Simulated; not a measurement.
# What HF and r²SCAN cost for InSiPO

InSiPO (SMILES [O]1[Si]2=[P][In]12) has 4 atoms, and is taken here as neutral and with spin multiplicity 3, which need not be its ground state. A run at the r²SCAN-D4/def2-SVP level (76 basis functions) needed 21 s, on 1 thread of an AMD EPYC (Zen 3). Every run below took under a minute.

Neighbour distances include: In–P 2.81 Å, In–Si 3.06 Å, In–O 2.34 Å, Si–P 2.24 Å. Single points, run with an electronic-structure code. Settings: unrestricted. Each one ran with 1 thread of an AMD EPYC (Zen 3).

| Method | Basis | Energy (hartree) | Wall time | Notes |
| --- | --- | --- | --- | --- |
| r²SCAN-D4 | def2-SVP (76 functions) | −895.93500 | 21 s | no search from other starts; core potential |
| HF | STO-3G (50 functions) | −6379.15838 | 24 s |  |

No cost ratio is given, since the runs differ in settings. ⟨S²⟩ of the unrestricted determinant reaches 2.15, against 2.00 for a pure spin state.

The r²SCAN-D4/def2-SVP run was launched with `dft run input.yaml --threads 1 --pin off --max-ram 2610MiB --events-out events.jsonl --progress --plain --runs-dir runs`.

Times are wall-clock times, each measured once on a host shared with other jobs, which makes it rough. The times of the program are those of a development build of December 2026. Unless noted, its times include a search for a lower state from other starts. The results hold for the settings shown, and need not be converged.
